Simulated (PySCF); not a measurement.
# The cost of calculations on C4H7

C4H7 (SMILES [CH-]=CCC) has 11 atoms, and is taken here with a charge of −1 and with spin multiplicity 1. A run at the B3LYP-D3(BJ)/ma-def2-TZVP level (182 basis functions) took 4.7 s in PySCF, on 1 thread of an Arm Neoverse V2. Every run below took under a minute.

Neighbour distances: C–C 1.35 to 1.53 Å, C–H 1.10 to 1.12 Å. Single points, computed with PySCF 2.14.0 (with in-house routines). Settings: ma-def2-TZVP (182 functions); density fitting. Each run used 1 thread of an Arm Neoverse V2.
- OPBE: 12 s; energy −156.54315 hartree, HOMO–LUMO gap 0.99 eV
- PBE-D3(BJ): 12 s; energy −156.40098 hartree, HOMO–LUMO gap 1.26 eV
- TPSS-D3(BJ): 19 s; energy −156.65305 hartree, HOMO–LUMO gap 1.36 eV
- B3LYP-D3(BJ): 4.7 s; energy −156.63780 hartree, HOMO–LUMO gap 2.34 eV
- B97-2: 4.6 s; energy −156.55482 hartree, HOMO–LUMO gap 2.47 eV
- PBE0-D3(BJ): 4.8 s; energy −156.41873 hartree, HOMO–LUMO gap 2.67 eV

With matching settings and hardware, PBE0-D3(BJ) took about 0.42 times as long as PBE-D3(BJ). A ratio under one can come from fewer iterations or a quieter host. No ratio to PBE-D3(BJ) is drawn for TPSS-D3(BJ), since the runs differ in settings. The highest filled level lies above zero in at least one run, where the extra charge is then held only by the finite basis.

Each time is the wall time of a single run on a shared host, where other jobs can slow it. Results belong to these settings; their convergence is not shown here.
